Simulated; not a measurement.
# AlSiH2S at 2 levels of theory: results, times and hardware

AlSiH2S (SMILES [SiH2-][Al+][S-]) has 5 atoms, and is taken here with a charge of −1 and with spin multiplicity 3, which need not be its ground state. A run at the PBE0/def2-TZVPD level (150 basis functions) needed 17 s, on 1 thread of an Arm Neoverse V2.

Neighbour distances: Al–S 2.10 Å, Al–Si 2.45 Å, Si–H 1.55 Å. Single point, run with an electronic-structure code. Settings: def2-TZVPD (150 functions); unrestricted. PBE0 took 17 s on 1 thread of an Arm Neoverse V2. Result: energy −930.95023 hartree.

Another geometry was used too. Neighbour distances: Al–S 2.11 Å, Al–Si 2.36 Å, Si–H 1.54 Å. Single point, run with an electronic-structure code. Settings: def2-SVPD (91 functions); unrestricted; no search from other starts. r²SCAN-D4 took 6.0 s on 1 thread of an Arm Neoverse V2. Result: energy −930.93922 hartree.

The PBE0/def2-TZVPD run was launched with `dft run input.yaml --threads 1 --pin off --max-ram 2610MiB --events-out events.jsonl --progress --plain --runs-dir runs`.

Times are wall-clock times, each measured once on a shared host, where other jobs can slow it. The program was a development build of December 2026, and later builds may differ in speed. Unless noted, its times include a search for a lower state from other starts. Results belong to these settings; their convergence is not shown here.
